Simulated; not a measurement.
# Timings for C3H11InP: PBE, CCSD(T) and more

C3H11InP has 16 atoms, and is taken here as neutral and with spin multiplicity 2. A run at the CCSD(T)/def2-SVP level (141 basis functions) needed 23 s, on 8 threads of an AMD EPYC 9R45 (Zen 5).

Neighbour distances: In–P 2.93 Å, In–C 2.17 to 2.19 Å, P–H 1.42 Å, C–H 1.10 to 1.11 Å. Single points, run with an electronic-structure code. Settings: def2-SVP (141 functions); unrestricted; core potential. Hardware for each run: 8 threads of an AMD EPYC 9R45 (Zen 5).

| Method | Energy (hartree) | Correlation energy (hartree) | Wall time | Notes |
| --- | --- | --- | --- | --- |
| PBE | −651.80990 | – | 0.92 s |  |
| SVWN5 | −649.39740 | – | 0.56 s |  |
| r²SCAN | −652.12019 | – | 1.8 s |  |
| HF | −649.69625 | – | 0.80 s |  |
| B3LYP | −652.24791 | – | 1.1 s |  |
| PBE0-D4 | −651.88400 | – | 1.1 s |  |
| ωB97M-V | −651.98151 | – | 3.9 s |  |
| B2PLYP | −651.58450 | – | 1.5 s | 12 frozen orbitals |
| MP2 | −650.34957 | −0.65332 | 0.66 s | 12 frozen orbitals |
| RPA@PBE | −650.80856 | −1.16841 | 1.8 s | 12 frozen orbitals |
| CCSD(T) | −650.45307 | −0.75682 | 23 s | 12 frozen orbitals |

No ratio to PBE is drawn for the higher levels, because of different settings or searches for a lower state. MP2 gives 86 % of the correlation energy of CCSD(T).

The CCSD(T) run was launched with `dft run in.yaml --threads 8 --pin off --max-ram 17400MiB --events-out events.jsonl --progress --plain --runs-dir runs`.

Each time is the wall time of a single run on a host shared with other jobs, which makes it rough. The program was a development build of December 2026, and later builds may differ in speed. Unless noted, its times include a search for a lower state from other starts. The results hold for the settings shown, and need not be converged.
